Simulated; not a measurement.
# How long does HSE06 take for Si11AsH22?

Si11AsH22 has 34 atoms, and is taken here with a charge of +1 and with spin multiplicity 3, which need not be its ground state. A run at the HSE06-D4/def2-TZVP level (587 basis functions) finished in 16 s, on one NVIDIA H100 GPU and 2 threads of an AMD EPYC 7R13 (Zen 3), building on an earlier run. Every run below took under a minute.

Neighbour distances: Si–As 2.38 Å, Si–Si 2.34 to 2.35 Å, As–H 1.56 Å, Si–H 1.50 Å. Single points, run with an electronic-structure code. Settings: def2-TZVP (587 functions); unrestricted; no search from other starts; density fitting. Each one ran with one NVIDIA H100 GPU and 2 threads of an AMD EPYC 7R13 (Zen 3).

| Method | Energy (hartree) | Wall time | Notes |
| --- | --- | --- | --- |
| PBE-D4 | −5431.37408 | 12 s | started from an earlier run |
| HSE06-D4 | −5431.67891 | 16 s | started from an earlier run |
| PBE0-D4 | −5431.75263 | 13 s |  |

No ratio to PBE-D4 is drawn for HSE06-D4 or PBE0-D4, because of different settings or a start from an earlier run.

The HSE06-D4 run was launched with `dft run in.yaml --threads 2 --pin off --events-out ev --progress --plain --max-ram 22528MiB --backend cuda --devices 0, --max-vram 18GiB`.

Times are wall-clock times, each measured once on a shared host, where other jobs can slow it. Other jobs may have used the GPU too. The program was a development build of December 2026, and later builds may differ in speed. The results hold for the settings shown, and need not be converged.
